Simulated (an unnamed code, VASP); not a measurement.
# How long does r²SCAN take for K2TeBr6?

The system is a crystal of composition K2TeBr6. A relaxation of cell and atoms at the r²SCAN+rVV10 level (9 atoms, 6×6×6 k mesh) took 1.9 min in the unnamed code, on 4 threads of an Arm Neoverse V2.

Starting cell: 9 atoms, space group P-31m, edges of 7.742, 7.742 and 6.507 Å, angles of 90°, 90° and 120°, 37.53 Å³ per atom. Relaxation of cell and atoms, computed with the unnamed code. Further output: fields on a grid. Settings: plane waves to 500 eV with PAW; a 6×6×6 k mesh; no spin polarisation. r²SCAN+rVV10 took 1.9 min on 4 threads of an Arm Neoverse V2. Result: relaxed volume 36.85 Å³/atom, gap 2.75 eV.

The cell is the same as at the start above. Single point with forces and stress, computed with VASP 6.6.1. Settings: plane waves to 500 eV with PAW (Br, K_sv, Te); a 6×6×4 k mesh; no spin polarisation; PBEsol. Result: gap 2.54 eV, pressure 0.0 GPa, largest force 0.005 eV/Å.

The r²SCAN+rVV10 run was launched with `dft run input.yaml --threads 4 --pin off --max-ram 4608MiB --backend cpu --events-out ev --progress --plain --runs-dir out`.

Each time is the wall time of a single run on a shared host, where other jobs can slow it. The times of the unnamed code are those of a development build of December 2026. Gaps are read on the k mesh, which can miss the band edges. The results hold for the settings shown, and need not be converged.
